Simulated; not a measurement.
Timings for C3H7NSeSi2: r²SCAN, CCSD(T) and more

C3H7NSeSi2 (SMILES N#C[SiH]1C[SiH2][Se]C1) has 14 atoms, and is taken here as neutral and with spin multiplicity 1. A run at the CCSD(T)/def2-SVP level (159 basis functions) took 45 s, on 4 threads of an Arm Neoverse V1. Every run below took under a minute.

Neighbour distances include: Si–Se 2.31 Å, C–Se 1.99 Å, Si–C 1.87 to 1.91 Å, C–N 1.17 Å. Single points, run with an electronic-structure code. Each one ran with 4 threads of an Arm Neoverse V1.

Method   Basis                       Energy (hartree)  Correlation energy (hartree)  Wall time  Notes
MP2      def2-TZVPP (354 functions)  −3151.16519       −1.18958                      14 s       23 frozen orbitals
CCSD(T)  def2-SVP (159 functions)    −3150.34880       −1.07446                      45 s       23 frozen orbitals

No cost ratio is given, since the runs differ in settings.

Another geometry was used too. Neighbour distances include: Si–Se 2.28 Å, C–Se 1.99 Å, Si–C 1.87 to 1.91 Å, C–N 1.15 Å. Single point, computed with an electronic-structure code. Settings: def2-SVP (159 functions); no search from other starts. r²SCAN-D4 took 2.6 s on 4 threads of an Arm Neoverse V1. Result: energy −3153.09911 hartree.

The CCSD(T)/def2-SVP run was launched with:
    dft run input.yaml --threads 4 --pin off --max-ram 7830MiB --events-out events.jsonl --progress --plain --runs-dir runs

Each time is the wall time of a single run on a host shared with other jobs, which makes it rough. The times of the program are those of a development build of December 2026. Unless noted, its times include a search for a lower state from other starts. Results belong to these settings; their convergence is not shown here.
